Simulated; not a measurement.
# C3HSe at 6 levels of theory: results, times and hardware

C3HSe has 5 atoms, and is taken here with a charge of −1 and with spin multiplicity 1. A run at the CCSD(T)/def2-TZVPPD level (185 basis functions) finished in 2.0 min, on 2 threads of an Intel Xeon Platinum 8259CL (Cascade Lake). Every run below took under five minutes.

Neighbour distances: C–Se 1.86 Å, C–C 1.27 to 1.35 Å, Se–H 1.51 Å. Single points, computed with an electronic-structure code. Settings: def2-TZVPPD (185 functions). Each one ran with 2 threads of an Intel Xeon Platinum 8259CL (Cascade Lake).
- PBE-D4: 4.7 s; energy −2515.87839 hartree
- r²SCAN-D4: 7.5 s; energy −2516.29624 hartree
- B3LYP-D4: 7.5 s; energy −2516.42451 hartree
- PBE0-D4: 7.0 s; energy −2515.94707 hartree, HOMO–LUMO gap 3.19 eV
- ωB97M-V: 20 s; energy −2516.19897 hartree
- CCSD(T) (12 frozen orbitals): 2.0 min; energy −2514.68509 hartree, correlation energy −0.77399 hartree

At the same numerical settings on the same kind of machine, ωB97M-V took about 2.6 times as long as r²SCAN-D4, and CCSD(T) about 16 times. No ratio to r²SCAN-D4 is drawn for B3LYP-D4 or PBE0-D4, because of possibly different loads on the hosts.

The CCSD(T) run was launched with `dft run in.yaml --threads 2 --pin off --events-out ev --progress --plain --max-ram 4352MiB`.

Each time is the wall time of a single run on a host shared with other jobs, which makes it rough. The times of the program are those of a development build of December 2026. Unless noted, its times include a search for a lower state from other starts. The results hold for the settings shown, and need not be converged.
